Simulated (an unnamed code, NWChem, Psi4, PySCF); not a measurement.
How long does CCSD(T) take for CsCl?

CsCl has 2 atoms, and is taken here with a charge of +1 and with spin multiplicity 2. A run at the CCSD(T)/def2-TZVPP level (78 basis functions) needed 12 s in the unnamed code, on 1 thread of an Arm Neoverse V1.

Neighbour distances: Cs–Cl 2.91 Å. Single points, computed with the unnamed code. Settings: def2-TZVPP (78 functions); unrestricted; core potential. Hardware for each run: 1 thread of an Arm Neoverse V1.

Method   Energy (hartree)  Correlation energy (hartree)  Wall time  Notes
PBE      −479.95058        –                             64 s
revPBE   −480.08255        –                             39 s
r²SCAN   −480.11625        –                             1.7 min
HF       −479.18467        –                             3.9 s
B3LYP    −480.15734        –                             26 s
HSE06    −479.97444        –                             72 s
PBE0     −479.98376        –                             62 s
B2PLYP   −479.93916        –                             92 s       5 frozen orbitals
MP2      −479.47872        −0.29405                      5.1 s      5 frozen orbitals
RPA@PBE  −479.68319        −0.51431                      74 s       5 frozen orbitals
CCSD(T)  −479.52446        −0.33979                      12 s       5 frozen orbitals

No ratio to PBE is drawn for the higher levels, because of different settings or searches for a lower state. MP2 gives 87 % of the correlation energy of CCSD(T).

The geometry is the same as above. Single points, run with Psi4 1.11. Settings: def2-TZVPP (78 functions); unrestricted; core potential.

Method   Energy (hartree)  Correlation energy (hartree)  Notes
BLYP     −480.10045        –                             also forces
TPSS     −480.16399        –                             also forces
HF       −479.18417        –
PBE0     −479.98362        –                             also forces
B2PLYP   −479.93930        –                             5 frozen orbitals; density fitting for correlation
MP2      −479.47890        −0.29473                      5 frozen orbitals
MP3      −479.51304        −0.32887                      5 frozen orbitals
CCSD(T)  −479.52481        −0.34064                      5 frozen orbitals

MP2 gives 87 % of the correlation energy of CCSD(T).

The geometry is the same as above. Single points, computed with NWChem 7.3.0. Settings: def2-TZVPP (78 functions); unrestricted; core potential. Each run used 1 thread of an Intel Xeon Platinum 8488C (Sapphire Rapids).

Method   Energy (hartree)  Correlation energy (hartree)  Notes
PBE      −479.94965        –
r²SCAN   −480.11501        –
HF       −479.18417        –
B3LYP    −480.15734        –
B2PLYP   −479.93929        –                             5 frozen orbitals
MP2      −479.47890        −0.29473                      5 frozen orbitals
MP3      −479.51304        −0.32887                      5 frozen orbitals
CCSD(T)  −479.52481        −0.34064                      5 frozen orbitals

MP2 gives 87 % of the correlation energy of CCSD(T).

The geometry is the same as above. Single points, computed with PySCF 2.14.0. Settings: def2-TZVPP (78 functions); unrestricted; core potential. Each run used 1 thread of an Arm Neoverse V2.

Method   Energy (hartree)  Correlation energy (hartree)  Notes
PBE      −479.94965        –
r²SCAN   −480.11500        –
PBE0     −479.98362        –
B2PLYP   −479.93891        –                             5 frozen orbitals
CCSD(T)  −479.52481        −0.34064                      5 frozen orbitals

The CCSD(T) (unnamed code) run was launched with:
    dft run input.yaml --threads 1 --pin off --max-ram 3480MiB --events-out events.jsonl --progress --plain --runs-dir runs

Times are wall-clock times, each measured once on a shared host, where other jobs can slow it. The unnamed code was a development build of December 2026, and later builds may differ in speed. Unless noted, its times include a search for a lower state from other starts. The results hold for the settings shown, and need not be converged.
